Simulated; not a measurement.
How long does CCSD(T) take for CH4AlSi?

CH4AlSi has 7 atoms, and is taken here with a charge of −1 and with spin multiplicity 1. A run at the CCSD(T)/def2-TZVPPD level (201 basis functions) finished in 32 s, on 2 threads of an Intel Xeon Platinum 8175M (Skylake).

Neighbour distances include: Al–Si 2.62 Å, Si–C 1.75 Å, Al–C 1.91 Å, Si–H 1.68 Å. Single points, run with an electronic-structure code. Settings: def2-TZVPPD (201 functions). Each run used 2 threads of an Intel Xeon Platinum 8175M (Skylake).

Method     Energy (hartree)  Correlation energy (hartree)  HOMO–LUMO gap (eV)  Wall time  Notes
PBE-D4     −572.11494        –                             –                   2.7 s
r²SCAN-D4  −572.37373        –                             –                   4.4 s
B3LYP-D4   −572.51187        –                             –                   3.8 s
PBE0-D4    −572.16715        –                             4.72                3.5 s
ωB97M-V    −572.38827        –                             –                   11 s
CCSD(T)    −571.47944        −0.44649                      –                   32 s       11 frozen orbitals

At the same numerical settings on the same kind of machine, r²SCAN-D4 took about 1.6 times as long as PBE-D4, ωB97M-V about 3.9 times and CCSD(T) about 12 times.

The CCSD(T) run was launched with:
    dft run in.yaml --threads 2 --pin off --events-out ev --progress --plain --max-ram 4352MiB

Each time is the wall time of a single run on a shared host, where other jobs can slow it. The times of the program are those of a development build of December 2026. Unless noted, its times include a search for a lower state from other starts. The results hold for the settings shown, and need not be converged.
